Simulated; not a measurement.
The cost of calculations on Si2H4S

Si2H4S has 7 atoms, and is taken here as neutral and with spin multiplicity 1. A run at the CCSD(T)/def2-TZVPP level (182 basis functions) finished in 24 s, on 2 threads of an Arm Neoverse V1.

Neighbour distances: Si–S 2.48 Å, Si–Si 2.13 Å, S–H 1.34 to 1.35 Å, Si–H 1.49 to 1.59 Å. Single points, computed with an electronic-structure code. Settings: def2-TZVPP (182 functions). Each one ran with 2 threads of an Arm Neoverse V1.

Method     Energy (hartree)  Correlation energy (hartree)  HOMO–LUMO gap (eV)  Wall time  Notes
PBE-D4     −979.05070        –                             –                   1.9 s
r²SCAN-D4  −979.42853        –                             –                   4.0 s
B3LYP-D4   −979.57979        –                             –                   2.5 s
PBE0-D4    −979.13009        –                             4.09                2.6 s
ωB97M-V    −979.43101        –                             –                   8.5 s
CCSD(T)    −978.13599        −0.50956                      –                   24 s       15 frozen orbitals

On like hardware and at like settings, r²SCAN-D4 took about 2.1 times as long as PBE-D4, ωB97M-V about 4.6 times and CCSD(T) about 13 times.

The CCSD(T) run was launched with:
    dft run in.yaml --threads 2 --pin off --events-out ev --progress --plain --max-ram 4352MiB

Each time is the wall time of a single run on a host shared with other jobs, which makes it rough. The times of the program are those of a development build of December 2026. Unless noted, its times include a search for a lower state from other starts. The results hold for the settings shown, and need not be converged.
